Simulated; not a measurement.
# The cost of calculations on MoSe2

MoSe2 has 3 atoms, and is taken here with a charge of +1 and with spin multiplicity 2. A run at the RPA@PBE/def2-TZVP level (136 basis functions) took 3.9 s, on 4 threads of an Arm Neoverse V2, building on an earlier run. Every run below took under a minute.

Neighbour distances: Mo–Se 2.22 Å. Single points, computed with an electronic-structure code. Settings: unrestricted; core potential. Hardware for each run: 4 threads of an Arm Neoverse V2.

| Method | Basis | Energy (hartree) | Correlation energy (hartree) | Wall time | Notes |
| --- | --- | --- | --- | --- | --- |
| LDA | def2-TZVP (136 functions) | −4864.12043 | – | 1.4 s | no search from other starts; started from an earlier run |
| PBE-D4 | def2-TZVP (136 functions) | −4870.39872 | – | 2.8 s | no search from other starts; started from an earlier run |
| r²SCAN-D4 | def2-TZVP (136 functions) | −4871.08603 | – | 8.5 s | no search from other starts; started from an earlier run |
| HF | def2-mTZVPP (105 functions) | −4866.99888 | – | 27 s | also forces |
| B3LYP-D4 | def2-TZVP (136 functions) | −4871.16001 | – | 4.7 s | no search from other starts; started from an earlier run |
| CAM-B3LYP-D4 | def2-TZVP (136 functions) | −4871.24076 | – | 7.5 s | no search from other starts; started from an earlier run |
| PBE0-D4 | def2-TZVP (136 functions) | −4870.48351 | – | 4.7 s | no search from other starts; started from an earlier run |
| MP2 | def2-SVP (95 functions) | −4867.09209 | −0.69830 | 3.6 s | 18 frozen orbitals; no search from other starts; also forces |
| RPA@PBE | def2-TZVP (136 functions) | −4868.24451 | −1.37056 | 3.9 s | 18 frozen orbitals; no search from other starts; started from an earlier run |

No ratio to PBE-D4/def2-TZVP is drawn for the higher levels, because of different settings or a start from an earlier run. ⟨S²⟩ of the unrestricted determinant reaches 3.06, against 0.75 for a pure spin state.

The RPA@PBE/def2-TZVP run was launched with `dft run in.yaml --threads 4 --pin off --events-out ev --progress --plain --max-ram 3916MiB`.

Each time is the wall time of a single run on a shared host, where other jobs can slow it. The program was a development build of December 2026, and later builds may differ in speed. Unless noted, its times include a search for a lower state from other starts. The results hold for the settings shown, and need not be converged.
